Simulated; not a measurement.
# Sr5S5 at 3 levels of theory: results, times and hardware

Sr5S5 has 10 atoms, and is taken here as neutral and with spin multiplicity 1. A run at the PBE0-D4/def2-TZVPD level (395 basis functions) finished in 58 s, on 4 threads of an Intel Xeon at 2.5 GHz.

Neighbour distances: Sr–Sr 3.43 to 4.15 Å, Sr–S 2.71 to 3.07 Å. Single points, computed with an electronic-structure code. Settings: def2-TZVPD (395 functions); no search from other starts; core potential. Each run used 4 threads of an Intel Xeon at 2.5 GHz.

| Method | Energy (hartree) | HOMO–LUMO gap (eV) | Wall time | Notes |
| --- | --- | --- | --- | --- |
| PBE-D4 | −2144.41517 | 1.13 | 24 s | started from an earlier run |
| PBE0-D4 | −2144.54562 | 2.47 | 58 s |  |
| ωB97X-V | −2144.88237 | 5.72 | 1.8 min | started from an earlier run |

No ratio to PBE-D4 is drawn for PBE0-D4 or ωB97X-V, because of different settings or a start from an earlier run.

The PBE0-D4 run was launched with `dft run in.yaml --threads 4 --pin off --events-out ev --progress --plain --max-ram 6963MiB`.

Each time is the wall time of a single run on a host shared with other jobs, which makes it rough. The program was a development build of December 2026, and later builds may differ in speed. Results belong to these settings; their convergence is not shown here.
